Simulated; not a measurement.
# The cost of calculations on C2H4ClNSi

C2H4ClNSi (SMILES N=C1[SiH2]C1Cl) has 9 atoms, and is taken here as neutral and with spin multiplicity 1. A run at the CCSD(T)/def2-TZVPP level (233 basis functions) finished in 87 s, on 4 threads of an Arm Neoverse V1.

Neighbour distances include: C–Cl 1.75 Å, Si–C 1.85 to 1.90 Å, C–N 1.26 Å, C–C 1.49 Å. Single points, run with an electronic-structure code. Each run used 4 threads of an Arm Neoverse V1.

| Method | Basis | Energy (hartree) | Correlation energy (hartree) | HOMO–LUMO gap (eV) | Dipole (D) | Wall time | Notes |
| --- | --- | --- | --- | --- | --- | --- | --- |
| PBE-D4 | def2-TZVPP (233 functions) | −882.56179 | – | 3.14 | 1.94 | 2.3 s | also forces |
| r²SCAN-D4 | def2-TZVPP (233 functions) | −882.92020 | – | 3.53 | 2.06 | 4.3 s | also forces |
| PBE0-D4 | def2-TZVPP (233 functions) | −882.62782 | – | 5.42 | – | 2.6 s |  |
| ωB97M-V | def2-TZVPP (233 functions) | −882.95537 | – | 9.73 | 2.19 | 10 s | also forces |
| ωB97X-V | def2-TZVPP (233 functions) | −882.89457 | – | 9.98 | – | 7.0 s |  |
| B2PLYP | def2-TZVPP (233 functions) | −882.68665 | – | – | – | 5.0 s | 13 frozen orbitals |
| MP2 | def2-QZVPP (431 functions) | −881.84127 | −0.89143 | – | – | 19 s | 13 frozen orbitals |
| CCSD(T) | def2-TZVPP (233 functions) | −881.83514 | −0.91280 | – | – | 87 s | 13 frozen orbitals |

On like hardware and at like settings, r²SCAN-D4/def2-TZVPP took about 1.8 times as long as PBE-D4/def2-TZVPP, and ωB97M-V/def2-TZVPP about 4.3 times. No ratio to PBE-D4/def2-TZVPP is drawn for the other higher levels, since the runs differ in settings.

The CCSD(T)/def2-TZVPP run was launched with `dft run in.yaml --threads 4 --pin off --events-out ev --progress --plain --max-ram 10444MiB`.

Each time is the wall time of a single run on a shared host, where other jobs can slow it. The times of the program are those of a development build of December 2026. Unless noted, its times include a search for a lower state from other starts. The results hold for the settings shown, and need not be converged.
